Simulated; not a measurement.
# The cost of calculations on C3H12B2NP

C3H12B2NP (SMILES CCB(C)PBN) has 19 atoms, and is taken here as neutral and with spin multiplicity 1. A run at the CCSD(T)/def2-SVP level (162 basis functions) finished in 46 s, on 4 threads of an Arm Neoverse V1. Every run below took under a minute.

Neighbour distances include: B–P 1.89 to 1.90 Å, C–C 1.53 Å, B–N 1.40 Å, B–C 1.58 to 1.59 Å. Single points, computed with an electronic-structure code. Each one ran with 4 threads of an Arm Neoverse V1.

| Method | Basis | Energy (hartree) | Correlation energy (hartree) | Wall time | Notes |
| --- | --- | --- | --- | --- | --- |
| MP2 | def2-TZVPP (396 functions) | −566.40499 | −1.10226 | 13 s | 11 frozen orbitals |
| CCSD(T) | def2-SVP (162 functions) | −565.95949 | −1.01753 | 46 s | 11 frozen orbitals |

No cost ratio is given, since the runs differ in settings.

Another geometry was used too. Neighbour distances include: B–P 1.85 to 1.87 Å, C–C 1.53 Å, B–N 1.38 Å, B–C 1.58 to 1.59 Å. Single point, computed with an electronic-structure code. Settings: def2-SVP (162 functions); no search from other starts. r²SCAN-D4 took 2.2 s on 4 threads of an Arm Neoverse V1. Result: energy −566.96974 hartree.

The CCSD(T)/def2-SVP run was launched with `dft run input.yaml --threads 4 --pin off --max-ram 7830MiB --events-out events.jsonl --progress --plain --runs-dir runs`.

Each time is the wall time of a single run on a host shared with other jobs, which makes it rough. The program was a development build of December 2026, and later builds may differ in speed. Unless noted, its times include a search for a lower state from other starts. Results belong to these settings; their convergence is not shown here.
